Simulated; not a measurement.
# Timings for ZrBi3: PBEsol and r²SCAN

The system is a crystal of composition ZrBi3. A relaxation of cell and atoms at the r²SCAN level (4 atoms, 6×6×6 k mesh) needed 65 s, on 1 thread of an Arm Neoverse V2.

Starting cell: 4 atoms, space group I4/mmm, edges of 5.836 Å, angles of 137.2°, 137.2° and 62.1°, 22.65 Å³ per atom. Relaxation of cell and atoms, computed with an electronic-structure code. Settings: plane waves to 500 eV with PAW; a 6×6×6 k mesh; no spin polarisation. r²SCAN took 65 s on 1 thread of an Arm Neoverse V2. Result: relaxed volume 27.84 Å³/atom, no gap.

Starting cell: 4 atoms, space group I4/mmm, edges of 6.136 Å, angles of 136.6°, 136.6° and 63.1°, 26.93 Å³ per atom. Relaxation of cell and atoms, run with an electronic-structure code. Settings: plane waves to 420 eV with PAW; a 14×14×14 k mesh; no spin polarisation. PBEsol took 2.9 min on 1 thread of an Intel Xeon Platinum 8488C (Sapphire Rapids). Result: relaxed volume 27.03 Å³/atom, no gap.

The r²SCAN run was launched with `dft run input.yaml --threads 1 --pin off --max-ram 2560MiB --backend cpu --events-out ev --progress --plain --runs-dir out`.

Each time is the wall time of a single run on a shared host, where other jobs can slow it. The program was a development build of December 2026, and later builds may differ in speed. Results belong to these settings; their convergence is not shown here.
